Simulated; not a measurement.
# How long does CCSD(T) take for C5H8?

C5H8 (SMILES C=CC1CC1) has 13 atoms, and is taken here as neutral and with spin multiplicity 3, which need not be its ground state. A run at the CCSD(T)/cc-pVDZ level (110 basis functions) finished in 4.9 min, on 1 thread of an Arm Neoverse V2. Every run below took under ten minutes.

Neighbour distances: C–C 1.33 to 1.51 Å, C–H 1.08 to 1.09 Å. Single points, computed with an electronic-structure code. Settings: cc-pVDZ (110 functions); unrestricted. Hardware for each run: 1 thread of an Arm Neoverse V2.

| Method | Energy (hartree) | Correlation energy (hartree) | Wall time | Notes |
| --- | --- | --- | --- | --- |
| PBE | −194.86305 | – | 20 s |  |
| SVWN5 | −193.27571 | – | 10 s |  |
| r²SCAN | −195.02527 | – | 38 s |  |
| HF | −193.82747 | – | 7.5 s |  |
| B3LYP | −195.13882 | – | 23 s |  |
| BHLYP | −195.01666 | – | 23 s |  |
| PBE0 | −194.90461 | – | 24 s |  |
| MP2 | −194.46715 | −0.63969 | 8.4 s | 5 frozen orbitals |
| CCSD(T) | −194.55280 | −0.72533 | 4.9 min | 5 frozen orbitals |

No ratio to PBE is drawn for the higher levels, because of different settings or searches for a lower state. MP2 gives 88 % of the correlation energy of CCSD(T).

The CCSD(T) run was launched with `dft run input.yaml --threads 1 --pin off --max-ram 3480MiB --events-out events.jsonl --progress --plain --runs-dir runs`.

Each time is the wall time of a single run on a host shared with other jobs, which makes it rough. The times of the program are those of a development build of December 2026. Unless noted, its times include a search for a lower state from other starts. Results belong to these settings; their convergence is not shown here.
